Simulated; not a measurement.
What HF and r²SCAN cost for Si2NHOF

Si2NHOF (SMILES [NH][Si](F)O[Si]) has 6 atoms, and is taken here as neutral and with spin multiplicity 2. A run at the r²SCAN-D4/def2-SVP level (83 basis functions) took 10 s, on 1 thread of an Intel Xeon at 2.5 GHz (Skylake/Cascade Lake). Every run below took under a minute.

Neighbour distances: Si–F 1.60 Å, Si–O 1.60 to 1.66 Å, Si–N 1.61 Å, N–H 1.01 Å. Single points, run with an electronic-structure code. Settings: unrestricted. Each one ran with 1 thread of an Intel Xeon at 2.5 GHz (Skylake/Cascade Lake).

Method     Basis                    Energy (hartree)  Wall time  Notes
r²SCAN-D4  def2-SVP (83 functions)  −808.91191        10 s       no search from other starts
HF         STO-3G (34 functions)    −797.31067        3.9 s

No cost ratio is given, since the runs differ in settings.

The r²SCAN-D4/def2-SVP run was launched with:
    dft run input.yaml --threads 1 --pin off --max-ram 2610MiB --events-out events.jsonl --progress --plain --runs-dir runs

Times are wall-clock times, each measured once on a host shared with other jobs, which makes it rough. The program was a development build of December 2026, and later builds may differ in speed. Unless noted, its times include a search for a lower state from other starts. The results hold for the settings shown, and need not be converged.
